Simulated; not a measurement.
# BSiH3OCl at 6 levels of theory: results, times and hardware

BSiH3OCl has 7 atoms, and is taken here with a charge of +1 and with spin multiplicity 1. A run at the CCSD(T)/def2-TZVPP level (188 basis functions) needed 45 s, on 2 threads of an Intel Xeon Platinum 8259CL (Cascade Lake). Every run below took under a minute.

Neighbour distances include: Si–Cl 2.30 Å, B–Cl 1.89 Å, B–Si 1.94 Å, B–O 1.29 Å. Single points, run with an electronic-structure code. Settings: def2-TZVPP (188 functions). Each run used 2 threads of an Intel Xeon Platinum 8259CL (Cascade Lake).
- PBE-D4: 2.9 s; energy −850.95175 hartree
- r²SCAN-D4: 4.5 s; energy −851.29402 hartree
- B3LYP-D4: 5.5 s; energy −851.45019 hartree
- PBE0-D4: 5.0 s; energy −851.01830 hartree, HOMO–LUMO gap 7.16 eV
- ωB97M-V: 11 s; energy −851.32535 hartree
- CCSD(T) (12 frozen orbitals): 45 s; energy −850.26928 hartree, correlation energy −0.68794 hartree

On like hardware and at like settings, r²SCAN-D4 took about 1.6 times as long as PBE-D4, ωB97M-V about 3.7 times and CCSD(T) about 16 times.

The CCSD(T) run was launched with `dft run in.yaml --threads 2 --pin off --events-out ev --progress --plain --max-ram 4352MiB`.

Times are wall-clock times, each measured once on a host shared with other jobs, which makes it rough. The times of the program are those of a development build of December 2026. Unless noted, its times include a search for a lower state from other starts. Results belong to these settings; their convergence is not shown here.
